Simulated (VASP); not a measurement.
# The cost of calculations on PbC

The system is a crystal of composition PbC. A run at the r²SCAN level (6 atoms, 8×8×8 k mesh) took 23 min in VASP, with 1 MPI rank on an AMD EPYC (Zen 4).

Cell: 6 atoms, space group I4/mmm, edges of 5.576 Å, angles of 120.7°, 120.7° and 88.8°, 20.21 Å³ per atom. Single points with forces and stress, run with VASP 6.6.1. Settings: an 8×8×8 k mesh; no spin polarisation.
- PBE (plane waves to 600 eV with PAW (C, Pb_d)): 5.3 min with 1 MPI rank on an AMD EPYC (Zen 5); no gap, pressure 0.0 GPa, largest force 0.042 eV/Å
- r²SCAN (plane waves to 660 eV with PAW (C, Pb_d)): 23 min with 1 MPI rank on an AMD EPYC (Zen 4); no gap, pressure −1.6 GPa, largest force 0.257 eV/Å

No cost ratio is given, since the runs differ in hardware and settings. The time of r²SCAN includes a first step with PBE, which took 5.6 min.

Each step of the r²SCAN run was launched with `mpirun -np 1 vasp_std > vasp.out`.

Times are wall-clock times, each measured once on a shared host, where other jobs can slow it. Results belong to these settings; their convergence is not shown here.
